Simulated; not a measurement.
# AlSn28H36: results and run times by method

AlSn28H36 has 65 atoms, and is taken here as neutral and with spin multiplicity 2. A run at the B3LYP-D4/def2-SVP level (926 basis functions) finished in 21 s, on one NVIDIA H100 GPU and 11 threads of an AMD EPYC 7R13 (Zen 3), building on an earlier run.

Neighbour distances: Sn–Sn 2.81 to 2.86 Å, Al–Sn 2.67 to 2.76 Å, Sn–H 1.73 to 1.75 Å, Al–H 1.61 Å. Single points, computed with an electronic-structure code. Settings: def2-SVP (926 functions); unrestricted; no search from other starts; density fitting; core potential; started from an earlier run. Hardware for each run: one NVIDIA H100 GPU and 11 threads of an AMD EPYC 7R13 (Zen 3).

| Method | Energy (hartree) | Dipole (D) | Wall time | Notes |
| --- | --- | --- | --- | --- |
| PBE-D4 | −6264.86858 | – | 11 s |  |
| r²SCAN-D4 | −6267.27036 | 1.86 | 15 s | also forces |
| B3LYP-D4 | −6267.25823 | – | 21 s |  |
| PBE0-D4 | −6265.22284 | 1.84 | 33 s | also forces |

No ratio to PBE-D4 is drawn for r²SCAN-D4, B3LYP-D4 or PBE0-D4, because of different settings or a start from an earlier run.

The B3LYP-D4 run was launched with `dft run in.yaml --threads 11 --pin off --events-out ev --progress --plain --max-ram 174080MiB --backend cuda --devices 0, --max-vram 75GiB`.

Times are wall-clock times, each measured once on a shared host, where other jobs can slow it. The times of the program are those of a development build of December 2026. Results belong to these settings; their convergence is not shown here.
